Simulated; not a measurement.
# What PBE and r²SCAN cost for Ba2In3Br3

The system is a crystal of composition Ba2In3Br3. A run at the r²SCAN level (8 atoms, 8×8×4 k mesh) took 67 s, on 1 thread of an Intel Xeon 6975P-C (Granite Rapids). Every run below took under five minutes.

Cell: 8 atoms, space group P-4m2, edges of 4.583, 4.583 and 13.396 Å, angles of 90°, 35.18 Å³ per atom. Single points with forces and stress, run with an electronic-structure code. Settings: no spin polarisation. Hardware for each run: 1 thread of an Intel Xeon 6975P-C (Granite Rapids).

| Method | Basis | k mesh | Gap (eV) | Pressure (GPa) | Largest force (eV/Å) | Wall time |
| --- | --- | --- | --- | --- | --- | --- |
| PBE | PAW, 420 eV | 6×6×2 | none | 0.0 | 0.026 | 14 s |
| r²SCAN | PAW, 500 eV | 8×8×4 | none | −0.5 | 0.051 | 67 s |

No ratio is drawn from the two times, since the runs differ in settings.

The r²SCAN run was launched with `dft run input.yaml --threads 1 --pin off --max-ram 2560MiB --backend cpu --events-out ev --progress --plain --runs-dir out`.

Times are wall-clock times, each measured once on a host shared with other jobs, which makes it rough. The program was a development build of December 2026, and later builds may differ in speed. The results hold for the settings shown, and need not be converged.
